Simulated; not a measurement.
# Timings for InH4: PBE, CCSD(T) and more

InH4 has 5 atoms, and is taken here with a charge of −1 and with spin multiplicity 5, which need not be its ground state. A run at the CCSD(T)/def2-TZVPD level (92 basis functions) finished in 93 s, on 1 thread of an AMD EPYC 7R13 (Zen 3). Every run below took under five minutes.

Neighbour distances: In–H 1.79 Å. Single points, computed with an electronic-structure code. Settings: core potential.

| Method | Basis | Energy (hartree) | Correlation energy (hartree) | Wall time | Hardware | Notes |
| --- | --- | --- | --- | --- | --- | --- |
| LDA | def2-SVPD (64 functions) | −191.84584 | – | 4.8 s | 1 thread, Arm Neoverse V2 | unrestricted |
| PBE | def2-SVPD (64 functions) | −192.19886 | – | 12 s | 1 thread, Arm Neoverse V2 | unrestricted |
| r²SCAN | def2-SVPD (64 functions) | −192.27575 | – | 30 s | 1 thread, Arm Neoverse V2 | unrestricted |
| HF | def2-SVPD (64 functions) | −191.18142 | – | 3.6 s | 1 thread, Arm Neoverse V2 | unrestricted |
| B3LYP | def2-SVPD (64 functions) | −192.27315 | – | 8.5 s | 1 thread, Arm Neoverse V2 | unrestricted |
| PBE0 | def2-SVPD (64 functions) | −192.19208 | – | 8.0 s | 1 thread, Arm Neoverse V2 | unrestricted |
| ωB97M-V | def2-SVPD (64 functions) | −192.09892 | – | 53 s | 1 thread, Arm Neoverse V2 | unrestricted |
| B2PLYP | def2-SVPD (64 functions) | −191.88438 | – | 6.0 s | 1 thread, Arm Neoverse V2 | 9 frozen orbitals; unrestricted |
| MP2 | def2-mTZVP (48 functions) | −191.22202 | −0.06284 | 2.6 s | 1 thread, Arm Neoverse V2 | 9 frozen orbitals; restricted open-shell; no search from other starts; also forces |
| RPA@PBE | def2-SVPD (64 functions) | −191.39064 | −0.24986 | 15 s | 1 thread, Arm Neoverse V2 | 9 frozen orbitals; unrestricted |
| CCSD(T) | def2-TZVPD (92 functions) | −191.31878 | −0.11684 | 93 s | 1 thread, AMD EPYC 7R13 (Zen 3) | 9 frozen orbitals; unrestricted; also forces |
| BCCD(T) | def2-TZVPD (92 functions) | −191.31822 | −0.11960 | 28 s | 1 × NVIDIA H100 + 2 threads, AMD EPYC 7R13 (Zen 3) | 9 frozen orbitals; restricted open-shell |

No ratio to PBE/def2-SVPD is drawn for the higher levels, because of different hardware or settings or searches for a lower state. The highest filled level lies above zero in at least one run, where the extra charge is then held only by the finite basis. The T1 diagnostic reaches 0.099, so coupled cluster is less dependable here than usual.

The CCSD(T)/def2-TZVPD run was launched with `dft run in.yaml --threads 1 --pin off --events-out ev --progress --plain --max-ram 4096MiB --backend cpu`.

Times are wall-clock times, each measured once on a shared host, where other jobs can slow it. Other jobs may have used the GPU too. The program was a development build of December 2026, and later builds may differ in speed. Unless noted, its times include a search for a lower state from other starts. Results belong to these settings; their convergence is not shown here.
